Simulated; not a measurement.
# Y2Ni7: results and run times by method

The system is a crystal of composition Y2Ni7. A relaxation at fixed volume at the r²SCAN level (18 atoms, 8×8×8 k mesh) took 19 min, on 8 threads of an Arm Neoverse V1.

Starting cell: 18 atoms, space group R-3m, edges of 12.413 Å, angles of 23°, 14.21 Å³ per atom. Relaxation at fixed volume, computed with an electronic-structure code. Further output: populations. Settings: plane waves to 500 eV with PAW; an 8×8×8 k mesh; spin-polarised. r²SCAN took 19 min on 8 threads of an Arm Neoverse V1. Result: no gap, net moment 3.81 μB.

Starting cell: 18 atoms, space group R-3m, edges of 12.369 Å, angles of 23°, 14.12 Å³ per atom. Relaxation of cell and atoms, run with an electronic-structure code. Further output: populations. Settings: plane waves to 420 eV with PAW; a 12×12×12 k mesh; spin-polarised. PBE took 18 min on 8 threads of an Arm Neoverse V2. Result: relaxed volume 14.22 Å³/atom, no gap, net moment 2.54 μB.

The r²SCAN run was launched with `dft run input.yaml --threads 8 --pin off --max-ram 22528MiB --backend cpu --events-out ev --progress --plain --runs-dir out`.

Each time is the wall time of a single run on a host shared with other jobs, which makes it rough. The times of the program are those of a development build of December 2026. With spin, its times can include a search for a lower state. The results hold for the settings shown, and need not be converged.
